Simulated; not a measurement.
# How long does r²SCAN take for KNO2?

The system is a crystal of composition KNO2. A relaxation of cell and atoms at the r²SCAN level (4 atoms, 6×6×6 k mesh) finished in 1.9 min, on 1 thread of an Arm Neoverse V2. Every run below took under five minutes.

Starting cell: 4 atoms, space group Cm, edges of 4.460, 4.460 and 4.091 Å, angles of 109.8°, 109.8° and 79.6°, 17.96 Å³ per atom. Relaxations of cell and atoms, run with an electronic-structure code. Settings: a 6×6×6 k mesh; no spin polarisation.

| Method | Basis | Relaxed volume (Å³/atom) | Gap (eV) | Wall time | Hardware |
| --- | --- | --- | --- | --- | --- |
| PBE | PAW, 420 eV | 19.59 | 2.55 | 3.5 min | 1 thread, Arm Neoverse V1 |
| r²SCAN | PAW, 500 eV | 18.05 | 2.99 | 1.9 min | 1 thread, Arm Neoverse V2 |

No cost ratio is given, since the runs differ in hardware and settings.

The r²SCAN run was launched with `dft run input.yaml --threads 1 --pin off --max-ram 2560MiB --backend cpu --events-out ev --progress --plain --runs-dir out`.

Each time is the wall time of a single run on a host shared with other jobs, which makes it rough. The program was a development build of December 2026, and later builds may differ in speed. Gaps are read on the k mesh, which can miss the band edges. The results hold for the settings shown, and need not be converged.
